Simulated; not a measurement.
# The cost of calculations on MgIn31O48

The system is a supercell of composition MgIn31O48. A relaxation of the atoms at the HSE06 level (80 atoms, 1×1×1 shifted k mesh) needed 2.8 min, on one NVIDIA GB200 GPU and 8 threads of an Arm Neoverse V2. Every run below took under five minutes.

Cell: 80 atoms, edges of 10.289 Å, angles of 90°, 13.61 Å³ per atom. Single points with forces, run with an electronic-structure code. Settings: a 1×1×1 k mesh; spin-polarised; total moment held. Hardware for each run: one NVIDIA H100 GPU and 4 threads of an AMD EPYC 7R13 (Zen 3).

| Method | Basis | Gap (eV) | Largest force (eV/Å) | Net moment (μB) | Wall time | Notes |
| --- | --- | --- | --- | --- | --- | --- |
| PBE | PAW (an earlier set), 420 eV | 0.01 | 0.057 | 1.00 | 6.2 s | started from an earlier run |
| r²SCAN | PAW (an earlier set), 500 eV | 0.03 | 0.196 | 1.00 | 12 s |  |

No ratio is drawn from the two times, since the runs differ in settings.

Another structure of this composition, at the start: 80 atoms, edges of 10.161 Å, angles of 90°, 13.12 Å³ per atom. Relaxation of the atoms, run with an electronic-structure code. Further output: populations and analysis of states. Settings: plane waves to 420 eV with PAW; a 1×1×1 shifted k mesh; spin-polarised; symmetry off. HSE06 took 2.8 min on one NVIDIA GB200 GPU and 8 threads of an Arm Neoverse V2. Result: gap 1.46 eV, net moment 1.00 μB.

At one k point in this cell, the results of HSE06 may be off.

The HSE06 run was launched with `dft run in.yaml --threads 8 --pin off --max-ram 118750MiB --runs-dir r --events-out ev --progress --plain --backend cuda --devices 0, --max-vram 170GiB`.

Times are wall-clock times, each measured once on a host shared with other jobs, which makes it rough. Other jobs may have used the GPU too. The program was a development build of December 2026, and later builds may differ in speed. With spin, its times can include a search for a lower state. Gaps lie between the cell's highest filled and lowest empty level on the k mesh. The results hold for the settings shown, and need not be converged.
